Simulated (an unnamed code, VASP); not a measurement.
# Timings for Cd2SO: PBE, HSE06 and more

The system is a crystal of composition Cd2SO. A run at the HSE06 level (4 atoms, 6×6×4 k mesh) took 2.7 min in the unnamed code, on 2 threads of an Arm Neoverse V1.

Cell: 4 atoms, space group P3m1, edges of 3.859, 3.859 and 6.353 Å, angles of 90°, 90° and 120°, 20.49 Å³ per atom. Single points with forces and stress, computed with the unnamed code. Settings: no spin polarisation. Each one ran with 2 threads of an Arm Neoverse V1.

| Method | Basis | k mesh | Gap (eV) | Pressure (GPa) | Largest force (eV/Å) | Wall time | Notes |
| --- | --- | --- | --- | --- | --- | --- | --- |
| PBE | PAW, 420 eV | 12×12×4 | none | 2.3 | 0.094 | 14 s | also bands on a path |
| r²SCAN | PAW, 500 eV | 6×6×4 | none | 0.0 | 0.016 | 7.8 s |  |
| HSE06 | PAW, 420 eV | 6×6×4 | 0.52 | 0.2 | 0.072 | 2.7 min | also bands on a path |

No ratio to PBE is drawn for r²SCAN or HSE06, since the runs differ in settings.

The cell is the same as above. Single points with forces and stress, computed with VASP 6.6.1. Settings: no spin polarisation.

| Method | Basis | k mesh | Gap (eV) | Pressure (GPa) | Largest force (eV/Å) | Hardware | Notes |
| --- | --- | --- | --- | --- | --- | --- | --- |
| PBE | PAW (Cd, O, S), 520 eV | 6×6×4 | none | 3.0 | 0.133 | 1 MPI rank, Intel Xeon Platinum 8488C (Sapphire Rapids) | also fields on a grid |
| r²SCAN | PAW (Cd, O, S), 660 eV | 6×6×4 | none | 0.6 | 0.052 | 1 MPI rank, AMD EPYC (Zen 5) | also fields on a grid |
| HSE06 | PAW (Cd, O, S), 520 eV | 6×6×2 | 0.51 | 0.8 | 0.119 | 1 MPI rank, Intel Xeon Platinum 8488C (Sapphire Rapids) |  |

Starting cell: 4 atoms, space group P3m1, edges of 3.856, 3.856 and 6.370 Å, angles of 90°, 90° and 120°, 20.50 Å³ per atom. Relaxation of cell and atoms, computed with the unnamed code. Settings: plane waves to 500 eV with PAW; a 12×12×8 k mesh; no spin polarisation. r²SCAN took 1.7 min on 1 thread of an Intel Xeon 6975P-C (Granite Rapids). Result: relaxed volume 20.49 Å³/atom, no gap.

The HSE06 (unnamed code) run was launched with `dft run input.yaml --threads 2 --pin off --max-ram 2211MiB --backend cpu --events-out ev --progress --plain --runs-dir out`.

Each time is the wall time of a single run on a host shared with other jobs, which makes it rough. The unnamed code was a development build of December 2026, and later builds may differ in speed. Gaps are read on the k mesh, which can miss the band edges. The results hold for the settings shown, and need not be converged.
